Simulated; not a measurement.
# Zn32HS32 at 4 levels of theory: results, times and hardware

The system is a supercell of composition Zn32HS32. A run at the HSE06 level (65 atoms, 1×1×1 k mesh) took 95 s, on one NVIDIA H100 GPU and 2 threads of an AMD EPYC 7R13 (Zen 3). Every run below took under five minutes.

Cell: 65 atoms, edges of 10.713 Å, angles of 90°, 18.91 Å³ per atom. Single points with forces and populations, run with an electronic-structure code. Settings: spin-polarised. Each run used one NVIDIA H100 GPU and 2 threads of an AMD EPYC 7R13 (Zen 3).
- PBE (plane waves to 420 eV with PAW; 1×1×1 shifted mesh; symmetry off; also analysis of states): 6.7 s; gap 1.58 eV, largest force 0.047 eV/Å, net moment 1.00 μB
- PBEsol (plane waves to 420 eV with PAW; 3×3×3 mesh; also stress): 44 s; gap 0.95 eV, largest force 0.065 eV/Å, net moment 1.00 μB
- r²SCAN (plane waves to 500 eV with PAW; 1×1×1 shifted mesh; symmetry off; also analysis of states): 15 s; gap 2.39 eV, largest force 0.124 eV/Å, net moment 1.00 μB
- HSE06 (plane waves to 420 eV with PAW; 1×1×1 mesh; also analysis of states): 95 s; largest force 0.095 eV/Å

No ratio to PBE is drawn for r²SCAN or HSE06, since the runs differ in settings. At one k point in this cell, the results of HSE06 may be off.

The HSE06 run was launched with `dft run in.yaml --threads 2 --pin off --max-ram 20900MiB --runs-dir r --events-out ev --progress --plain --backend cuda --devices 0, --max-vram 18GiB`.

Each time is the wall time of a single run on a host shared with other jobs, which makes it rough. Other jobs may have used the GPU too. The program was a development build of December 2026, and later builds may differ in speed. With spin, its times can include a search for a lower state. Gaps lie between the cell's highest filled and lowest empty level on the k mesh. The results hold for the settings shown, and need not be converged.
